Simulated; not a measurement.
# AlSi2NH6S at 11 levels of theory: results, times and hardware

AlSi2NH6S has 11 atoms, and is taken here as neutral and with spin multiplicity 1. A run at the CCSD(T)/def2-TZVPP level (283 basis functions) took 82 s, on 4 threads of an Intel Xeon Platinum 8581C (Emerald Rapids). Every run below took under five minutes.

Neighbour distances include: Si–S 2.16 Å, Al–S 2.19 Å, Si–Si 2.34 Å, Al–Si 2.63 Å. Single points, computed with an electronic-structure code. Each run used 4 threads of an Intel Xeon Platinum 8581C (Emerald Rapids).

| Method | Basis | Energy (hartree) | Correlation energy (hartree) | HOMO–LUMO gap (eV) | Dipole (D) | Wall time | Notes |
| --- | --- | --- | --- | --- | --- | --- | --- |
| LDA | def2-TZVPP (283 functions) | −1272.93250 | – | 4.50 | – | 1.4 s |  |
| revPBE-D4 | def2-TZVPP (283 functions) | −1277.91535 | – | 4.66 | – | 1.9 s |  |
| B97M-V | def2-TZVPP (283 functions) | −1277.84464 | – | 5.12 | – | 6.5 s |  |
| r²SCAN-D4 | def2-TZVPP (283 functions) | −1278.02119 | – | 5.20 | 2.36 | 4.1 s | also forces |
| HSE06-D4 | def2-TZVPP (283 functions) | −1277.57172 | – | 5.71 | – | 3.7 s |  |
| PBE0-D4 | def2-TZVPP (283 functions) | −1277.60192 | – | 6.47 | – | 3.4 s |  |
| r²SCAN0-D4 | def2-TZVPP (283 functions) | −1277.99918 | – | 6.83 | – | 4.6 s |  |
| PBE-QIDH | def2-TZVPP (283 functions) | −1277.24152 | – | – | – | 5.5 s | 21 frozen orbitals |
| MP2 | def2-QZVPP (517 functions) | −1276.24297 | −0.75366 | – | – | 19 s | 21 frozen orbitals |
| RPA@PBE | def2-TZVPP (283 functions) | −1276.61108 | −1.23317 | – | – | 4.3 s | 21 frozen orbitals |
| CCSD(T) | def2-TZVPP (283 functions) | −1276.24122 | −0.79068 | – | – | 82 s | 21 frozen orbitals |

With matching settings and hardware, PBE-QIDH/def2-TZVPP took about 4.1 times as long as LDA/def2-TZVPP, RPA@PBE/def2-TZVPP about 3.2 times and CCSD(T)/def2-TZVPP about 61 times. No ratio to LDA/def2-TZVPP is drawn for r²SCAN-D4/def2-TZVPP or MP2/def2-QZVPP, since the runs differ in settings.

The CCSD(T)/def2-TZVPP run was launched with `dft run in.yaml --threads 4 --pin off --events-out ev --progress --plain --max-ram 10444MiB`.

Times are wall-clock times, each measured once on a shared host, where other jobs can slow it. The times of the program are those of a development build of December 2026. Unless noted, its times include a search for a lower state from other starts. The results hold for the settings shown, and need not be converged.
